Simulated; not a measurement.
The cost of calculations on C10H18O2

C10H18O2 (SMILES CC(C)C(O)=CC(=O)C(C)(C)C) has 30 atoms, and is taken here as neutral and with spin multiplicity 1. A run at the CCSD(T)/def2-TZVPP level (624 basis functions) needed 1.8 min, on one NVIDIA H100 GPU and 11 threads of an AMD EPYC 7R13 (Zen 3).

Neighbour distances: C–O 1.24 to 1.31 Å, C–C 1.37 to 1.53 Å, O–H 1.02 Å, C–H 1.08 to 1.10 Å. Single points, run with an electronic-structure code. Each run used one NVIDIA H100 GPU and 11 threads of an AMD EPYC 7R13 (Zen 3).

Method      Basis                        Energy (hartree)  Correlation energy (hartree)  HOMO–LUMO gap (eV)  Dipole (D)  Wall time  Notes
LDA         def2-TZVPP (624 functions)   −537.84379        –                             3.62                –           2.7 s
BLYP-D4     def2-TZVPP (624 functions)   −542.39544        –                             3.72                –           2.7 s
B97M-V      def2-TZVPP (624 functions)   −542.55830        –                             4.21                –           4.3 s
r²SCAN-D4   def2-TZVPP (624 functions)   −542.27868        –                             4.10                2.82        4.2 s      also forces
HSE06-D4    def2-TZVPP (624 functions)   −541.93160        –                             4.99                –           3.4 s
PBE0-D4     def2-TZVPP (624 functions)   −541.96430        –                             5.76                –           2.9 s
r²SCAN0-D4  def2-TZVPP (624 functions)   −542.22017        –                             6.01                –           3.4 s
PBE-QIDH    def2-TZVPP (624 functions)   −541.86692        –                             –                   –           4.5 s      12 frozen orbitals
MP2         def2-QZVPP (1224 functions)  −541.44780        −2.32377                      –                   –           7.5 s      12 frozen orbitals
RPA@PBE     def2-TZVPP (624 functions)   −542.50522        −3.53348                      –                   –           5.5 s      12 frozen orbitals
CCSD(T)     def2-TZVPP (624 functions)   −541.46035        −2.36041                      –                   –           1.8 min    12 frozen orbitals

No ratio to LDA/def2-TZVPP is drawn for the higher levels, because of different settings or a GPU on a shared host.

The CCSD(T)/def2-TZVPP run was launched with:
    dft run in.yaml --threads 11 --pin off --events-out ev --progress --plain --max-ram 166912MiB --backend cuda --devices 0, --max-vram 75GiB

Times are wall-clock times, each measured once on a shared host, where other jobs can slow it. The program was a development build of December 2026, and later builds may differ in speed. Unless noted, its times include a search for a lower state from other starts. Results belong to these settings; their convergence is not shown here.
